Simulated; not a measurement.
# NaAu: results and run times by method

NaAu (SMILES [Na][Au]) has 2 atoms, and is taken here as neutral and with spin multiplicity 1. A run at the PBE0-D4/def2-SVPD level (53 basis functions) took 0.98 s, on 4 threads of an Intel Xeon at 2.5 GHz (Skylake/Cascade Lake). Every run below took under ten seconds.

Neighbour distances: Na–Au 2.60 Å. Single points, run with an electronic-structure code. Settings: core potential. Hardware for each run: 4 threads of an Intel Xeon at 2.5 GHz (Skylake/Cascade Lake).

| Method | Basis | Energy (hartree) | Wall time | Notes |
| --- | --- | --- | --- | --- |
| LDA | def2-TZVPPD | −297.03226 | 0.81 s |  |
| PBE-D4 | def2-TZVPPD | −297.99957 | 1.0 s |  |
| r²SCAN-D4 | def2-TZVPPD | −298.09703 | 2.1 s |  |
| B3LYP-D4 | def2-TZVPPD | −298.13939 | 1.6 s |  |
| PBE0-D4 | def2-SVPD (53 functions) | −297.89655 | 0.98 s |  |
| ωB97M-V | def2-TZVPPD | −297.95785 | 4.6 s |  |
| B2PLYP | def2-TZVPPD | −297.86595 | 2.5 s | 1 frozen orbital |

At the same numerical settings on the same kind of machine, r²SCAN-D4/def2-TZVPPD took about 2.0 times as long as PBE-D4/def2-TZVPPD, ωB97M-V/def2-TZVPPD about 4.4 times and B2PLYP/def2-TZVPPD about 2.4 times. No ratio to PBE-D4/def2-TZVPPD is drawn for PBE0-D4/def2-SVPD, since the runs differ in settings.

The PBE0-D4/def2-SVPD run was launched with `dft run input.yaml --threads 4 --pin off --max-ram 10240MiB --backend cpu --events-out ev --progress --plain --runs-dir out`.

Each time is the wall time of a single run on a host shared with other jobs, which makes it rough. The program was a development build of December 2026, and later builds may differ in speed. Unless noted, its times include a search for a lower state from other starts. Results belong to these settings; their convergence is not shown here.
